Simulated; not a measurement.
# Ge3F8: results and run times by method

Ge3F8 has 11 atoms, and is taken here as neutral and with spin multiplicity 3, which need not be its ground state. A run at the PBE0-D4/def2-TZVP level (392 basis functions) needed 51 s, on 4 threads of an Arm Neoverse V1. Every run below took under a minute.

Neighbour distances: Ge–Ge 2.46 Å, Ge–F 1.74 to 1.75 Å. Single points, run with an electronic-structure code. Settings: def2-TZVP (392 functions); unrestricted; no search from other starts. Each run used 4 threads of an Arm Neoverse V1.

| Method | Energy (hartree) | Wall time | Notes |
| --- | --- | --- | --- |
| PBE-D4 | −7028.63833 | 14 s | started from an earlier run |
| r²SCAN-D4 | −7029.95804 | 35 s | started from an earlier run |
| PBE0-D4 | −7028.74838 | 51 s |  |

No ratio to PBE-D4 is drawn for r²SCAN-D4 or PBE0-D4, because of different settings or a start from an earlier run.

The PBE0-D4 run was launched with `dft run in.yaml --threads 4 --pin off --events-out ev --progress --plain --max-ram 6963MiB`.

Times are wall-clock times, each measured once on a shared host, where other jobs can slow it. The program was a development build of December 2026, and later builds may differ in speed. Results belong to these settings; their convergence is not shown here.
